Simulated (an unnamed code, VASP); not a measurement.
# What r²SCAN cost for NaSb

The system is a crystal of composition NaSb. A run at the r²SCAN+SOC level (2 atoms, 10×10×10 k mesh) finished in 63 s in the unnamed code, on 2 threads of an Arm Neoverse N1, building on an earlier run.

Cell: 2 atoms, space group Fm-3m, edges of 4.298 Å, angles of 60°, 28.08 Å³ per atom. Single point with fields on a grid, computed with VASP 6.6.1. Settings: plane waves to 500 eV with PAW (Na_pv, Sb); a 10×10×10 k mesh; no spin polarisation; PBE. Result: no gap, pressure 2.4 GPa.

A busy host probably lengthened the run of PBE.

Another cell: 2 atoms, space group Fm-3m, edges of 4.187 Å, angles of 60°, 25.95 Å³ per atom. Single point with forces, stress, bands on a path, DOS, Bader charges, populations and fields on a grid, computed with the unnamed code. Settings: plane waves to 500 eV with fully relativistic PAW; a 10×10×10 k mesh; noncollinear spin; started from an earlier run. r²SCAN+SOC took 63 s on 2 threads of an Arm Neoverse N1. Result: no gap, pressure 5.1 GPa.

The r²SCAN+SOC run was launched with `dft run input.yaml --threads 2 --pin off --max-ram 5120MiB --backend cpu --events-out ev --progress --plain --runs-dir out`.

Each time is the wall time of a single run on a shared host, where other jobs can slow it. The unnamed code was a development build of December 2026, and later builds may differ in speed. The results hold for the settings shown, and need not be converged.
